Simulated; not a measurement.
Ti3Si3: results and run times by method

Ti3Si3 has 6 atoms, and is taken here as neutral and with spin multiplicity 1. A run at the HSE06-D4/def2-TZVP level (246 basis functions) finished in 9.0 s, on 4 threads of an AMD EPYC 7B13 (Zen 3), building on an earlier run. Every run below took under a minute.

Neighbour distances: Ti–Ti 2.29 to 3.86 Å, Ti–Si 2.43 to 2.57 Å, Si–Si 2.44 to 2.51 Å. Single points, run with an electronic-structure code. Settings: def2-TZVP (246 functions); no search from other starts; started from an earlier run. Hardware for each run: 4 threads of an AMD EPYC 7B13 (Zen 3).

Method     Energy (hartree)  HOMO–LUMO gap (eV)  Dipole (D)  Wall time  Notes
PBE-D4     −3415.74242       0.29                5.76        6.0 s      also forces
revPBE-D4  −3416.37292       0.33                –           4.9 s
r²SCAN-D4  −3416.60663       0.51                –           12 s
HSE06-D4   −3415.72912       1.06                –           9.0 s
PBE0-D4    −3415.76946       1.76                –           15 s

No ratio to PBE-D4 is drawn for r²SCAN-D4, HSE06-D4 or PBE0-D4, since the runs differ in settings.

The HSE06-D4 run was launched with:
    dft run in.yaml --threads 4 --pin off --events-out ev --progress --plain --max-ram 4787MiB

Times are wall-clock times, each measured once on a host shared with other jobs, which makes it rough. The times of the program are those of a development build of December 2026. Results belong to these settings; their convergence is not shown here.
